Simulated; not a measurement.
# What PBE and CCSD(T) cost for CH6F2OSi

CH6F2OSi has 11 atoms, and is taken here as neutral and with spin multiplicity 1. A run at the CCSD(T)/def2-TZVPP level (250 basis functions) took 22 s, on 8 threads of an Intel Xeon 6975P-C (Granite Rapids). Every run below took under a minute.

Neighbour distances include: Si–F 1.58 Å, Si–O 1.61 Å, Si–H 1.46 Å, O–H 0.96 Å. No bond of normal length joins SiH2OF2 and CH4, which come within 2.90 Å. The geometry need not be a minimum. Single points, computed with an electronic-structure code. Hardware for each run: 8 threads of an Intel Xeon 6975P-C (Granite Rapids).

| Method | Basis | Energy (hartree) | Correlation energy (hartree) | HOMO–LUMO gap (eV) | Wall time | Notes |
| --- | --- | --- | --- | --- | --- | --- |
| BLYP-D4 | def2-TZVPP (250 functions) | −606.41997 | – | – | 0.60 s |  |
| PBE-D4 | def2-TZVPP (250 functions) | −605.98229 | – | – | 0.60 s |  |
| B97M-V | def2-TZVPP (250 functions) | −606.29789 | – | – | 1.6 s |  |
| r²SCAN-D4 | def2-TZVPP (250 functions) | −606.29775 | – | – | 0.95 s |  |
| HF | STO-3G (35 functions) | −596.46323 | – | – | 0.10 s |  |
| B3LYP-D4 | def2-TZVPP (250 functions) | −606.50640 | – | – | 0.75 s |  |
| PBE0-D4 | def2-TZVPP (250 functions) | −606.02201 | – | 10.84 | 0.80 s |  |
| ωB97M-V | def2-TZVPP (250 functions) | −606.34454 | – | – | 1.8 s |  |
| B2PLYP | def2-TZVPP (250 functions) | −606.15863 | – | – | 1.4 s | 9 frozen orbitals |
| MP2 | def2-QZVPP (478 functions) | −605.56781 | −1.14661 | – | 5.5 s | 9 frozen orbitals |
| RPA@PBE | def2-TZVPP (250 functions) | −605.99530 | −1.66155 | – | 1.4 s | 9 frozen orbitals |
| CCSD(T) | def2-TZVPP (250 functions) | −605.51329 | −1.11766 | – | 22 s | 9 frozen orbitals |

With matching settings and hardware, B2PLYP/def2-TZVPP took about 0.84 times as long as B97M-V/def2-TZVPP, RPA@PBE/def2-TZVPP about as long and CCSD(T)/def2-TZVPP about 13 times. A ratio under one can come from fewer iterations or a quieter host. No ratio to B97M-V/def2-TZVPP is drawn for B3LYP-D4/def2-TZVPP, PBE0-D4/def2-TZVPP or MP2/def2-QZVPP, because of different settings or a very short run.

The CCSD(T)/def2-TZVPP run was launched with `dft run in.yaml --threads 8 --pin off --events-out ev --progress --plain --max-ram 19148MiB`.

Times are wall-clock times, each measured once on a shared host, where other jobs can slow it. The program was a development build of December 2026, and later builds may differ in speed. Unless noted, its times include a search for a lower state from other starts. Results belong to these settings; their convergence is not shown here.
